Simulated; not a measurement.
# What r²SCAN and PBE0 cost for BSiOF2

BSiOF2 (SMILES [O-]B=[Si](F)F) has 5 atoms, and is taken here with a charge of −1 and with spin multiplicity 3, which need not be its ground state. A run at the PBE0/def2-TZVPD level (200 basis functions) needed 47 s, on 2 threads of an Arm Neoverse V2. Every run below took under a minute.

Neighbour distances: Si–F 1.72 Å, B–Si 2.13 Å, B–O 1.22 Å. Single point, computed with an electronic-structure code. Settings: def2-TZVPD (200 functions); unrestricted. PBE0 took 47 s on 2 threads of an Arm Neoverse V2. Result: energy −589.07117 hartree.

Another geometry was used too. Neighbour distances: Si–F 1.72 Å, B–Si 1.91 Å, B–O 1.22 Å. Single point, computed with an electronic-structure code. Settings: def2-SVPD (113 functions); unrestricted; no search from other starts. r²SCAN-D4 took 2.7 s on 2 threads of an Arm Neoverse V2. Result: energy −588.90453 hartree.

The PBE0/def2-TZVPD run was launched with `dft run input.yaml --threads 2 --pin off --max-ram 4350MiB --events-out events.jsonl --progress --plain --runs-dir runs`.

Each time is the wall time of a single run on a host shared with other jobs, which makes it rough. The program was a development build of December 2026, and later builds may differ in speed. Unless noted, its times include a search for a lower state from other starts. The results hold for the settings shown, and need not be converged.
